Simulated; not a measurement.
# Timings for CH5GeNOSi: r²SCAN, CCSD(T) and more

CH5GeNOSi (SMILES N#[C][GeH]([OH])[SiH3]) has 10 atoms, and is taken here as neutral and with spin multiplicity 1. A run at the CCSD(T)/def2-SVP level (117 basis functions) finished in 44 s, on 2 threads of an Intel Xeon at 2.5 GHz (Skylake/Cascade Lake). Every run below took under a minute.

Neighbour distances include: Ge–Si 2.39 Å, Ge–O 1.78 Å, Ge–C 1.94 Å, C–N 1.17 Å. Single points, computed with an electronic-structure code. Each one ran with 2 threads of an Intel Xeon at 2.5 GHz (Skylake/Cascade Lake).

| Method | Basis | Energy (hartree) | Correlation energy (hartree) | Wall time | Notes |
| --- | --- | --- | --- | --- | --- |
| MP2 | def2-TZVPP (253 functions) | −2535.45094 | −0.95793 | 30 s | 17 frozen orbitals |
| CCSD(T) | def2-SVP (117 functions) | −2534.76749 | −0.85369 | 44 s | 17 frozen orbitals |

No cost ratio is given, since the runs differ in settings.

Another geometry was used too. Neighbour distances include: Ge–Si 2.36 Å, Ge–O 1.75 Å, Ge–C 1.95 Å, C–N 1.15 Å. Single point, computed with an electronic-structure code. Settings: def2-SVP (117 functions); no search from other starts. r²SCAN-D4 took 7.3 s on 2 threads of an Intel Xeon at 2.5 GHz (Skylake/Cascade Lake). Result: energy −2536.97289 hartree, HOMO–LUMO gap 5.78 eV.

The CCSD(T)/def2-SVP run was launched with `dft run input.yaml --threads 2 --pin off --max-ram 5220MiB --events-out events.jsonl --progress --plain --runs-dir runs`.

Each time is the wall time of a single run on a host shared with other jobs, which makes it rough. The times of the program are those of a development build of December 2026. Unless noted, its times include a search for a lower state from other starts. The results hold for the settings shown, and need not be converged.
